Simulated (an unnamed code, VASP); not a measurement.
# How long does r²SCAN take for Rh3Zn?

The system is a crystal of composition Rh3Zn. A run at the r²SCAN level (4 atoms, 10×10×10 k mesh) finished in 9.3 min in VASP, with 1 MPI rank on an AMD EPYC (Zen 5).

Starting cell: 4 atoms, space group I4/mmm, edges of 4.681 Å, angles of 131.8°, 131.8° and 70.6°, 13.97 Å³ per atom. Relaxation of cell and atoms, computed with the unnamed code. Settings: plane waves to 420 eV with PAW; a 16×16×16 k mesh; no spin polarisation; PBE. Result: relaxed volume 14.01 Å³/atom, no gap.

Another cell: 4 atoms, space group I4/mmm, edges of 3.796, 3.796 and 4.643 Å, angles of 114.1°, 114.1° and 90°, 13.65 Å³ per atom. Single point with forces, stress and fields on a grid, run with VASP 6.6.1. Settings: plane waves to 550 eV with PAW (Rh_pv, Zn); a 10×10×10 k mesh; no spin polarisation. r²SCAN took 9.3 min with 1 MPI rank on an AMD EPYC (Zen 5). Result: no gap, pressure 0.0 GPa.

The time of r²SCAN includes a first step with PBE, which took 2.0 min.

Each step of the r²SCAN run was launched with `mpirun -np 1 vasp_std > vasp.out`.

Each time is the wall time of a single run on a host shared with other jobs, which makes it rough. Results belong to these settings; their convergence is not shown here.
